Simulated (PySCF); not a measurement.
# C2H7BPSi at 5 levels of theory: results, times and hardware

C2H7BPSi (SMILES C=CBP[SiH2]) has 12 atoms, and is taken here as neutral and with spin multiplicity 2. A run at the MP2/6-311G** level (148 basis functions) took 2.5 min in PySCF, on 1 thread of an Arm Neoverse V2.

Neighbour distances include: Si–P 2.22 Å, B–P 1.85 Å, C–C 1.33 Å, B–C 1.54 Å. Single points with forces, run with PySCF 2.14.0. Settings: unrestricted. Each run used 1 thread of an Arm Neoverse V2.
- BP86 (STO-3G, 40 functions): 27 s; energy −727.58067 hartree, dipole 1.03 D
- HF (def2-SVP, 113 functions): 28 s; energy −733.83228 hartree, dipole 1.69 D
- B3LYP (6-31G*, 97 functions; Cartesian functions): 83 s; energy −736.04864 hartree, dipole 1.59 D
- PBE0 (def2-SVP, 113 functions): 1.7 min; energy −735.37971 hartree, dipole 1.47 D
- MP2 (6-311G**, 148 functions; 13 frozen orbitals): 2.5 min; energy −734.70732 hartree, correlation energy −0.56802 hartree

At the same numerical settings on the same kind of machine, PBE0/def2-SVP took about 3.6 times as long as HF/def2-SVP. No ratio to HF/def2-SVP is drawn for B3LYP/6-31G* or MP2/6-311G**, since the runs differ in settings.

The MP2/6-311G** run was launched with `OMP_NUM_THREADS=1 python input.py`.

Times are wall-clock times, each measured once on a host shared with other jobs, which makes it rough. Results belong to these settings; their convergence is not shown here.
